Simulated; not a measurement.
# What PBEsol and ωB97X cost for CH6BNSi

CH6BNSi has 10 atoms, and is taken here with a charge of +1 and with spin multiplicity 2. A run at the ωB97X/6-31G level (52 basis functions) needed 8.5 s, on 2 threads of an Arm Neoverse V2. Every run below took under five minutes.

Neighbour distances include: Si–N 1.76 Å, B–Si 1.92 Å, C–N 1.44 Å, B–N 1.37 Å. Single points, computed with an electronic-structure code. Settings: unrestricted. Each run used 2 threads of an Arm Neoverse V2.

| Method | Basis | Energy (hartree) | Wall time | Notes |
| --- | --- | --- | --- | --- |
| PBEsol-D4 | ANO-RCC-VTZP (208 functions) | −409.80778 | 90 s |  |
| ωB97X | 6-31G (52 functions) | −410.90647 | 8.5 s | density fitting; scalar-relativistic; also forces |

No cost ratio is given, since the runs differ in settings.

The ωB97X/6-31G run was launched with `dft run in.yaml --threads 2 --pin off --events-out ev --progress --plain --max-ram 4352MiB`.

Each time is the wall time of a single run on a shared host, where other jobs can slow it. The times of the program are those of a development build of December 2026. Unless noted, its times include a search for a lower state from other starts. Results belong to these settings; their convergence is not shown here.
